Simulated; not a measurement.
# CBr3Cl at 2 levels of theory: results, times and hardware

CBr3Cl (SMILES Br[C]Br.ClBr) has 5 atoms, and is taken here as neutral and with spin multiplicity 1. A run at the r²SCAN-D4/def2-SVP level (128 basis functions) finished in 3.3 s, on 2 threads of an Arm Neoverse V2. Every run below took under ten seconds.

Neighbour distances: Br–Cl 2.11 Å, C–Br 1.83 Å. No bond of normal length joins CBr2 and BrCl, which come within 3.28 Å. Single points, computed with an electronic-structure code. Each one ran with 2 threads of an Arm Neoverse V2.

| Method | Basis | Energy (hartree) | Wall time | Notes |
| --- | --- | --- | --- | --- |
| r²SCAN-D4 | def2-SVP (128 functions) | −8219.44208 | 3.3 s | no search from other starts |
| HF | STO-3G (68 functions) | −8125.82849 | 0.66 s |  |

No ratio is drawn from the two times, since the runs differ in settings.

The r²SCAN-D4/def2-SVP run was launched with `dft run input.yaml --threads 2 --pin off --max-ram 4350MiB --events-out events.jsonl --progress --plain --runs-dir runs`.

Each time is the wall time of a single run on a host shared with other jobs, which makes it rough. The program was a development build of December 2026, and later builds may differ in speed. Unless noted, its times include a search for a lower state from other starts. Results belong to these settings; their convergence is not shown here.
